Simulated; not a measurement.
Si11 at 3 levels of theory: results, times and hardware

Si11 has 11 atoms, and is taken here as neutral and with spin multiplicity 1. A run at the PBE0-D4/def2-TZVPD level (473 basis functions) took 40 s, on 4 threads of an Arm Neoverse V2.

Neighbour distances: Si–Si 2.25 to 2.74 Å. Single points, computed with an electronic-structure code. Settings: def2-TZVPD (473 functions); no search from other starts. Hardware for each run: 4 threads of an Arm Neoverse V2.

Method     Energy (hartree)  HOMO–LUMO gap (eV)  Wall time  Notes
PBE-D4     −3182.95173       0.51                18 s       started from an earlier run
r²SCAN-D4  −3184.19114       0.58                36 s       started from an earlier run
PBE0-D4    −3183.17988       1.60                40 s

No ratio to PBE-D4 is drawn for r²SCAN-D4 or PBE0-D4, because of different settings or a start from an earlier run.

The PBE0-D4 run was launched with:
    dft run in.yaml --threads 4 --pin off --events-out ev --progress --plain --max-ram 6963MiB

Each time is the wall time of a single run on a host shared with other jobs, which makes it rough. The times of the program are those of a development build of December 2026. The results hold for the settings shown, and need not be converged.
